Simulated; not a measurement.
# WH3OCl3 at 2 levels of theory: results, times and hardware

WH3OCl3 has 8 atoms, and is taken here as neutral and with spin multiplicity 1. A geometry optimisation at the PBE0-D4/def2-SVP level (115 basis functions) took 30 s, on 2 threads of an Intel Xeon 6975P-C (Granite Rapids).

Neighbour distances at the start: W–Cl 2.28 to 2.33 Å, W–O 1.83 Å, W–H 1.71 Å, O–H 0.96 Å. Geometry optimisation, computed with an electronic-structure code. Settings: def2-SVP (115 functions); core potential. PBE0-D4 took 30 s on 2 threads of an Intel Xeon 6975P-C (Granite Rapids). Result: energy −1523.81762 hartree, dipole 3.45 D.

Neighbour distances at the start: W–Cl 2.39 Å, W–O 1.94 Å, W–H 1.72 Å, O–H 1.01 Å. Geometry optimisation, computed with an electronic-structure code. Settings: def2-SVP (115 functions); core potential. PBE-D4 took 49 s on 4 threads of an Intel Xeon Platinum 8259CL (Cascade Lake). Result: energy −1523.76076 hartree, dipole 1.35 D.

The PBE0-D4 run was launched with `dft run input.yaml --threads 2 --pin off --max-ram 3072MiB --backend cpu --events-out ev --progress --plain --runs-dir out`.

Times are wall-clock times, each measured once on a host shared with other jobs, which makes it rough. The program was a development build of December 2026, and later builds may differ in speed. Unless noted, its times include a search for a lower state from other starts. Results belong to these settings; their convergence is not shown here.
